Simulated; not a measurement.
# MgSi17N23: results and run times by method

The system is a supercell of composition MgSi17N23 with a charge of +1 per cell. A run at the HSE06 level (41 atoms, 1×1×1 shifted k mesh) finished in 26 s, on 8 threads of an Intel Xeon Platinum 8375C (Ice Lake), building on an earlier run. Every run below took under a minute.

Cell: 41 atoms, edges of 7.663, 7.663 and 8.778 Å, angles of 90°, 90° and 120°, 10.89 Å³ per atom. Single points with forces, run with an electronic-structure code. Settings: no spin polarisation. Each one ran with 8 threads of an Intel Xeon Platinum 8375C (Ice Lake).

| Method | Basis | k mesh | Gap (eV) | Largest force (eV/Å) | Wall time | Notes |
| --- | --- | --- | --- | --- | --- | --- |
| PBE | PAW (an earlier set), 420 eV | 2×2×2 shifted | 3.39 | 0.225 | 7.6 s | started from an earlier run; also populations and analysis of states |
| r²SCAN | PAW (an earlier set), 500 eV | 1×1×1 shifted | 4.03 | 0.250 | 6.1 s |  |
| HSE06 | PAW (an earlier set), 420 eV | 1×1×1 shifted | 4.92 | 0.319 | 26 s | started from an earlier run; also populations and analysis of states |

No ratio to PBE is drawn for r²SCAN or HSE06, since the runs differ in settings.

The HSE06 run was launched with `dft run input.yaml --threads 8 --pin off --max-ram 18841MiB --backend cpu --events-out ev --progress --plain --runs-dir out`.

Each time is the wall time of a single run on a shared host, where other jobs can slow it. The times of the program are those of a development build of December 2026. Gaps lie between the cell's highest filled and lowest empty level on the k mesh. The 1×1×1 mesh is coarse, and a denser one would cost more. The results hold for the settings shown, and need not be converged.
